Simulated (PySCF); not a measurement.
# Timings for C6H12O: PBE0 and HSE06

C6H12O (SMILES CC(O)C1CCC1) has 19 atoms, and is taken here as neutral and with spin multiplicity 1. An NMR calculation at the HSE06/6-31++G** level (198 basis functions) needed 53 s in PySCF, on 1 thread of an Arm Neoverse V1.

Neighbour distances: C–O 1.41 Å, C–C 1.53 to 1.54 Å, O–H 0.96 Å, C–H 1.09 to 1.10 Å. NMR calculations, run with PySCF 2.14.0 (with in-house routines). Settings: density fitting. Hardware for each run: 1 thread of an Arm Neoverse V1.
- HSE06 (6-31++G**, 198 functions): 53 s; mean C shielding 162.4 ppm, mean H shielding 30.15 ppm, HOMO–LUMO gap 6.74 eV
- PBE0 (pcSseg-1, 179 functions; also field gradients and fields on a grid): 29 s; mean C shielding 151.1 ppm, mean H shielding 30.10 ppm, HOMO–LUMO gap 8.74 eV

No ratio is drawn from the two times, since the runs differ in settings.

Each time is the wall time of a single run on a host shared with other jobs, which makes it rough. Results belong to these settings; their convergence is not shown here.
